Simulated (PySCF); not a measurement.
# C5H7Dy at 2 levels of theory: results, times and hardware

C5H7Dy has 13 atoms, and is taken here as neutral and with spin multiplicity 1. A run at the TPSSh level (138 basis functions) took 17 s in PySCF, on 4 threads of an Intel Xeon at 2.7 GHz, building on an earlier run. Every run below took under a minute.

Neighbour distances: Dy–C 2.63 to 2.66 Å, C–C 1.41 to 1.42 Å, Dy–H 2.02 Å, C–H 1.09 Å. Single points with forces, run with PySCF 2.14.0. Settings: Dy lcecp-1-SVP with ECP55, C def2-SVP, H def2-SVP (138 functions); density fitting; 9 f electrons in the core, outside the multiplicity; started from an earlier run. Each run used 4 threads of an Intel Xeon at 2.7 GHz.
- M06-L: 22 s; energy −231.63394 hartree, HOMO–LUMO gap 3.60 eV, dipole 3.61 D
- TPSSh: 17 s; energy −231.68082 hartree, HOMO–LUMO gap 3.81 eV, dipole 3.61 D

No ratio is drawn from the two times, because of a start from an earlier run.

The TPSSh run was launched with `OMP_NUM_THREADS=4 python run.py`.

Times are wall-clock times, each measured once on a shared host, where other jobs can slow it. The results hold for the settings shown, and need not be converged.
